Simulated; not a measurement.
Bi2TeS2: results and run times by method

The system is a crystal of composition Bi2TeS2. A run at the HSE06 level (5 atoms, 4×4×4 k mesh) took 85 s, on one NVIDIA H100 GPU and 2 threads of an AMD EPYC 7R13 (Zen 3).

Cell: 5 atoms, space group R-3m, edges of 9.931 Å, angles of 24.2°, 28.83 Å³ per atom. Single points with forces, stress and bands on a path, run with an electronic-structure code. Settings: no spin polarisation.

Method   Basis        k mesh  Gap (eV)  Pressure (GPa)  Largest force (eV/Å)  Wall time  Hardware                                            Notes
PBE      PAW, 420 eV  8×8×8   1.19      1.9             0.067                 9.1 s      2 threads, AMD EPYC 7R13 (Zen 3)
r²SCAN   PAW, 500 eV  8×8×8   1.46      0.9             0.061                 14 s       2 threads, AMD EPYC 7R13 (Zen 3)
HSE06    PAW, 420 eV  4×4×4   1.80      −0.1            0.212                 85 s       1 × NVIDIA H100 + 2 threads, AMD EPYC 7R13 (Zen 3)  also fields on a grid
PBE0     PAW, 420 eV  4×4×4   2.42      −0.2            0.233                 1.9 min    1 × NVIDIA H100 + 2 threads, AMD EPYC 7R13 (Zen 3)
r²SCAN0  PAW, 500 eV  4×4×4   2.61      −0.6            0.283                 94 s       1 × NVIDIA H100 + 2 threads, AMD EPYC 7R13 (Zen 3)  also fields on a grid

No ratio to PBE is drawn for the higher levels, since the runs differ in hardware or settings.

Starting cell: 5 atoms, space group R-3m, edges of 9.714 Å, angles of 24.7°, 28.09 Å³ per atom. Relaxations of cell and atoms, run with an electronic-structure code. Settings: a 6×6×6 k mesh; no spin polarisation. Each one ran with 2 threads of an AMD EPYC 7R13 (Zen 3).

Method        Basis        Relaxed volume (Å³/atom)  Gap (eV)  Wall time  Notes
PBE-D4        PAW, 420 eV  28.02                     1.06      11 s
r²SCAN+rVV10  PAW, 500 eV  28.83                     1.43      93 s       also fields on a grid

No cost ratio is given, since the runs differ in settings.

The r²SCAN+rVV10 run was launched with:
    dft run input.yaml --threads 2 --pin off --max-ram 20275MiB --backend cpu --events-out ev --progress --plain --runs-dir out

Times are wall-clock times, each measured once on a shared host, where other jobs can slow it. Other jobs may have used the GPU too. The times of the program are those of a development build of December 2026. Gaps are read on the k mesh, which can miss the band edges. Results belong to these settings; their convergence is not shown here.
